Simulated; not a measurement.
# Zr3P3 at 3 levels of theory: results, times and hardware

Zr3P3 has 6 atoms, and is taken here with a charge of −1 and with spin multiplicity 3, which need not be its ground state. A run at the PBE0-D4/def2-TZVPD level (249 basis functions) finished in 39 s, on 4 threads of an Arm Neoverse V2. Every run below took under five minutes.

Neighbour distances: Zr–Zr 2.71 to 3.54 Å, Zr–P 2.41 to 2.59 Å. Single points, run with an electronic-structure code. Settings: def2-TZVPD (249 functions); unrestricted; no search from other starts; core potential. Each one ran with 4 threads of an Arm Neoverse V2.
- PBE-D4 (started from an earlier run): 14 s; energy −1165.00492 hartree
- r²SCAN-D4 (started from an earlier run): 80 s; energy −1165.39284 hartree
- PBE0-D4: 39 s; energy −1164.97942 hartree

No ratio to PBE-D4 is drawn for r²SCAN-D4 or PBE0-D4, because of different settings or a start from an earlier run. The highest filled level lies above zero in at least one run, where the extra charge is then held only by the finite basis. ⟨S²⟩ of the unrestricted determinant reaches 2.23, against 2.00 for a pure spin state.

The PBE0-D4 run was launched with `dft run in.yaml --threads 4 --pin off --events-out ev --progress --plain --max-ram 4787MiB`.

Each time is the wall time of a single run on a host shared with other jobs, which makes it rough. The program was a development build of December 2026, and later builds may differ in speed. Results belong to these settings; their convergence is not shown here.
